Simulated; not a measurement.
How long does RPA@PBE take for Y7?

Y7 has 7 atoms, and is taken here with a charge of +1 and with spin multiplicity 1. A run at the RPA@PBE/def2-TZVP level (280 basis functions) finished in 3.1 min, on 4 threads of an Arm Neoverse N1, building on an earlier run. Every run below took under five minutes.

Neighbour distances: Y–Y 3.17 to 4.36 Å. Single points, computed with an electronic-structure code. Settings: def2-TZVP (280 functions); no search from other starts; core potential; started from an earlier run. Hardware for each run: 4 threads of an Arm Neoverse N1.

Method      Energy (hartree)  Correlation energy (hartree)  HOMO–LUMO gap (eV)  Wall time  Notes
BLYP-D4     −267.68727        –                             0.22                26 s
PBE-D4      −267.98751        –                             0.18                24 s       also forces
r²SCAN-D4   −267.98398        –                             0.27                48 s
LC-ωPBE     −267.81095        –                             3.96                2.2 min
PBE0-D4     −267.81696        –                             1.17                66 s
r²SCAN0-D4  −267.75508        –                             1.20                3.9 min
MP2         −266.52911        −1.81839                      –                   2.0 min    no frozen orbitals
RPA@PBE     −267.29022        −2.76496                      –                   3.1 min    no frozen orbitals

No ratio to PBE-D4 is drawn for the higher levels, since the runs differ in settings.

The RPA@PBE run was launched with:
    dft run in.yaml --threads 4 --pin off --events-out ev --progress --plain --max-ram 4787MiB

Times are wall-clock times, each measured once on a shared host, where other jobs can slow it. The times of the program are those of a development build of December 2026. The results hold for the settings shown, and need not be converged.
